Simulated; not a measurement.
Si32C31Sb: results and run times by method

The system is a supercell of composition Si32C31Sb. A run at the HSE06 level (64 atoms, 1×1×1 shifted k mesh) needed 33 s, on one NVIDIA GB300 GPU and 8 threads of an Arm Neoverse V2.

Cell: 64 atoms, edges of 8.714 Å, angles of 90°, 10.34 Å³ per atom. Single point with forces, populations and analysis of states, run with an electronic-structure code. Settings: plane waves to 420 eV with PAW; a 1×1×1 shifted k mesh; spin-polarised; symmetry off. HSE06 took 33 s on one NVIDIA GB300 GPU and 8 threads of an Arm Neoverse V2. Result: largest force 0.228 eV/Å.

At one k point in this cell, the results of HSE06 may be off.

Starting cell: 64 atoms, edges of 8.714 Å, angles of 90°, 10.34 Å³ per atom. Its atoms' positions may differ from those above. Relaxation of the atoms, run with an electronic-structure code. Further output: populations. Settings: plane waves to 420 eV with PAW; a 1×1×1 shifted k mesh; spin-polarised; symmetry off. PBEsol took 7.5 s on one NVIDIA GB300 GPU and 8 threads of an Arm Neoverse V2. Result: gap 0.17 eV, net moment 1.00 μB.

Each time is the wall time of a single run on a shared host, where other jobs can slow it. Other jobs may have used the GPU too. The program was a development build of December 2026, and later builds may differ in speed. With spin, its times can include a search for a lower state. Gaps lie between the cell's highest filled and lowest empty level on the k mesh. The 1×1×1 mesh is coarse, and a denser one would cost more. The results hold for the settings shown, and need not be converged.
